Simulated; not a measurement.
# PbS2 at 2 levels of theory: results, times and hardware

The system is a crystal of composition PbS2. A run at the r²SCAN level (3 atoms, 10×10×8 k mesh) took 40 s, on 1 thread of an Intel Xeon Platinum 8259CL (Cascade Lake). Every run below took under five minutes.

Cell: 3 atoms, space group C2/m, edges of 4.440, 4.440 and 5.329 Å, angles of 111.4°, 111.4° and 68.4°, 29.22 Å³ per atom. Single points with forces and stress, computed with an electronic-structure code. Settings: a 10×10×8 k mesh; no spin polarisation. Each one ran with 1 thread of an Intel Xeon Platinum 8259CL (Cascade Lake).
- PBE (plane waves to 420 eV with PAW; also bands on a path, DOS, Bader charges, populations and fields on a grid): 81 s; gap 0.18 eV, pressure 0.0 GPa, largest force 0.002 eV/Å
- r²SCAN (plane waves to 500 eV with PAW): 40 s; gap 0.38 eV, pressure −1.1 GPa, largest force 0.166 eV/Å

No ratio is drawn from the two times, since the runs differ in settings.

The r²SCAN run was launched with `dft run input.yaml --threads 1 --pin off --max-ram 2560MiB --backend cpu --events-out ev --progress --plain --runs-dir out`.

Times are wall-clock times, each measured once on a shared host, where other jobs can slow it. The program was a development build of December 2026, and later builds may differ in speed. Gaps are read on the k mesh, which can miss the band edges. Results belong to these settings; their convergence is not shown here.
